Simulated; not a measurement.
# The cost of calculations on C6H4BrN

C6H4BrN (SMILES N#CC1=CCC=C1Br) has 12 atoms, and is taken here as neutral and with spin multiplicity 1. A run at the CCSD(T)/def2-SVP level (150 basis functions) needed 54 s, on 4 threads of an Arm Neoverse V1. Every run below took under a minute.

Neighbour distances: C–Br 1.87 Å, C–N 1.17 Å, C–C 1.35 to 1.50 Å, C–H 1.09 to 1.11 Å. Single points, run with an electronic-structure code. Each run used 4 threads of an Arm Neoverse V1.

| Method | Basis | Energy (hartree) | Correlation energy (hartree) | Wall time | Notes |
| --- | --- | --- | --- | --- | --- |
| MP2 | def2-TZVPP (321 functions) | −2857.85525 | −1.40218 | 14 s | 16 frozen orbitals |
| CCSD(T) | def2-SVP (150 functions) | −2857.06499 | −1.24465 | 54 s | 16 frozen orbitals |

No cost ratio is given, since the runs differ in settings.

Another geometry was used too. Neighbour distances: C–Br 1.89 Å, C–N 1.15 Å, C–C 1.34 to 1.49 Å, C–H 1.07 to 1.09 Å. Single point, run with an electronic-structure code. Settings: def2-SVP (150 functions); no search from other starts. r²SCAN-D4 took 2.3 s on 4 threads of an Arm Neoverse V1. Result: energy −2859.20282 hartree.

The CCSD(T)/def2-SVP run was launched with `dft run input.yaml --threads 4 --pin off --max-ram 7830MiB --events-out events.jsonl --progress --plain --runs-dir runs`.

Each time is the wall time of a single run on a host shared with other jobs, which makes it rough. The program was a development build of December 2026, and later builds may differ in speed. Unless noted, its times include a search for a lower state from other starts. The results hold for the settings shown, and need not be converged.
